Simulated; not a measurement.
Timings for GaHSeClF: revPBE0 and PBE0

GaHSeClF has 5 atoms, and is taken here with a charge of −1 and with spin multiplicity 2. A run at the PBE0-D4/aug-cc-pVTZ level (237 basis functions) needed 23 s, on 4 threads of an AMD EPYC 7B13 (Zen 3). Every run below took under a minute.

Neighbour distances: Ga–Se 2.29 Å, Ga–Cl 2.12 Å, Ga–F 1.74 Å, Se–H 1.47 Å. Single points, run with an electronic-structure code. Settings: unrestricted. Each run used 4 threads of an AMD EPYC 7B13 (Zen 3).

Method   Basis                         Energy (hartree)  Wall time  Notes
PBE0-D4  aug-cc-pVTZ (237 functions)   −4886.57562       23 s       also forces
revPBE0  ANO-RCC-VTZP (164 functions)  −4935.74621       47 s

No ratio is drawn from the two times, since the runs differ in settings.

The PBE0-D4/aug-cc-pVTZ run was launched with:
    dft run in.yaml --threads 4 --pin off --events-out ev --progress --plain --max-ram 10444MiB

Each time is the wall time of a single run on a host shared with other jobs, which makes it rough. The program was a development build of December 2026, and later builds may differ in speed. Unless noted, its times include a search for a lower state from other starts. The results hold for the settings shown, and need not be converged.
